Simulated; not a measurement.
# How long does RPA@PBE take for Pd3O3?

Pd3O3 has 6 atoms, and is taken here with a charge of −1 and with spin multiplicity 2. A run at the RPA@PBE/def2-TZVPD level (240 basis functions) needed 24 s, on 4 threads of an Intel Xeon at 2.5 GHz, building on an earlier run.

Neighbour distances: Pd–Pd 2.50 to 3.10 Å, Pd–O 1.87 to 2.22 Å, O–O 1.34 Å. Single points, computed with an electronic-structure code. Settings: unrestricted; no search from other starts. Each run used 4 threads of an Intel Xeon at 2.5 GHz.

| Method | Basis | Energy (hartree) | Correlation energy (hartree) | Wall time | Notes |
| --- | --- | --- | --- | --- | --- |
| PBE-D4 | def2-TZVPD (240 functions) | −609.36881 | – | 16 s | core potential; started from an earlier run; also forces |
| r²SCAN-D4 | def2-TZVPD (240 functions) | −609.52681 | – | 32 s | core potential; started from an earlier run |
| HF | STO-3G (96 functions) | −14889.50177 | – | 43 s |  |
| BHLYP-D4 | def2-TZVPD (240 functions) | −608.95124 | – | 78 s | core potential; started from an earlier run |
| HSE06-D4 | def2-TZVPD (240 functions) | −609.17451 | – | 57 s | core potential; started from an earlier run |
| PBE0-D4 | def2-TZVPD (240 functions) | −609.18503 | – | 65 s | core potential; started from an earlier run |
| PBE-QIDH | def2-TZVPD (240 functions) | −608.72729 | – | 75 s | 3 frozen orbitals; core potential; started from an earlier run |
| MP2 | def2-TZVPD (240 functions) | −607.78559 | −2.12775 | 77 s | 3 frozen orbitals; core potential; started from an earlier run |
| RPA@PBE | def2-TZVPD (240 functions) | −608.62648 | −3.24665 | 24 s | 3 frozen orbitals; core potential; started from an earlier run |

No ratio to PBE-D4/def2-TZVPD is drawn for the higher levels, since the runs differ in settings. The highest filled level lies above zero in at least one run, where the extra charge is then held only by the finite basis. ⟨S²⟩ of the unrestricted determinant reaches 4.19, against 0.75 for a pure spin state.

The RPA@PBE/def2-TZVPD run was launched with `dft run in.yaml --threads 4 --pin off --events-out ev --progress --plain --max-ram 4787MiB`.

Each time is the wall time of a single run on a host shared with other jobs, which makes it rough. The program was a development build of December 2026, and later builds may differ in speed. The results hold for the settings shown, and need not be converged.
